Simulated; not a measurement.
# What r²SCAN and CCSD(T) cost for C4H10O2

C4H10O2 (SMILES CC(CO)CO) has 16 atoms, and is taken here as neutral and with spin multiplicity 1. A run at the CCSD(T)/def2-SVP level (134 basis functions) finished in 33 s, on 2 threads of an Intel Xeon Platinum 8488C (Sapphire Rapids). Every run below took under a minute.

Neighbour distances: C–O 1.41 to 1.43 Å, C–C 1.53 to 1.54 Å, O–H 0.97 Å, C–H 1.10 to 1.11 Å. Single points, computed with an electronic-structure code. Each run used 2 threads of an Intel Xeon Platinum 8488C (Sapphire Rapids).

| Method | Basis | Energy (hartree) | Correlation energy (hartree) | Wall time | Notes |
| --- | --- | --- | --- | --- | --- |
| MP2 | def2-TZVPP (326 functions) | −308.31677 | −1.18628 | 10 s | 6 frozen orbitals |
| CCSD(T) | def2-SVP (134 functions) | −307.81627 | −1.04097 | 33 s | 6 frozen orbitals |

No ratio is drawn from the two times, since the runs differ in settings.

Another geometry was used too. Neighbour distances: C–O 1.40 to 1.41 Å, C–C 1.52 to 1.54 Å, O–H 0.96 to 0.97 Å, C–H 1.09 to 1.10 Å. Single point, run with an electronic-structure code. Settings: def2-SVP (134 functions); no search from other starts. r²SCAN-D4 took 1.9 s on 2 threads of an Intel Xeon Platinum 8488C (Sapphire Rapids). Result: energy −308.47525 hartree, HOMO–LUMO gap 7.15 eV.

The CCSD(T)/def2-SVP run was launched with `dft run input.yaml --threads 2 --pin off --max-ram 5220MiB --events-out events.jsonl --progress --plain --runs-dir runs`.

Each time is the wall time of a single run on a host shared with other jobs, which makes it rough. The times of the program are those of a development build of December 2026. Unless noted, its times include a search for a lower state from other starts. The results hold for the settings shown, and need not be converged.
